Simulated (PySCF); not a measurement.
# What r²SCAN and PBE0 cost for MoNH3O3

MoNH3O3 (SMILES [NH2][Mo](=[O])(=[O])[OH]) has 8 atoms, and is taken here as neutral and with spin multiplicity 1. A run at the PBE0/def2-SVP level (102 basis functions) needed 84 s in PySCF, on 1 thread of an Intel Xeon at 2.5 GHz (Skylake/Cascade Lake).

Neighbour distances: Mo–O 1.68 to 1.88 Å, Mo–N 1.92 Å, O–H 0.96 Å, N–H 1.01 Å. Single points with forces, run with PySCF 2.14.0. Settings: def2-SVP (102 functions); core potential. Each run used 1 thread of an Intel Xeon at 2.5 GHz (Skylake/Cascade Lake).
- r²SCAN: 2.2 min; energy −350.27849 hartree, HOMO–LUMO gap 4.53 eV, dipole 3.80 D
- HF: 31 s; energy −348.12362 hartree, HOMO–LUMO gap 13.58 eV, dipole 4.14 D
- CAM-B3LYP: 2.4 min; energy −350.20698 hartree, HOMO–LUMO gap 8.94 eV, dipole 3.81 D
- PBE0: 84 s; energy −350.04180 hartree, HOMO–LUMO gap 6.41 eV, dipole 3.82 D

At the same numerical settings on the same kind of machine, PBE0 took about 0.65 times as long as r²SCAN. A ratio under one can come from fewer iterations or a quieter host.

The PBE0 run was launched with `OMP_NUM_THREADS=1 python input.py`.

Times are wall-clock times, each measured once on a host shared with other jobs, which makes it rough. The results hold for the settings shown, and need not be converged.
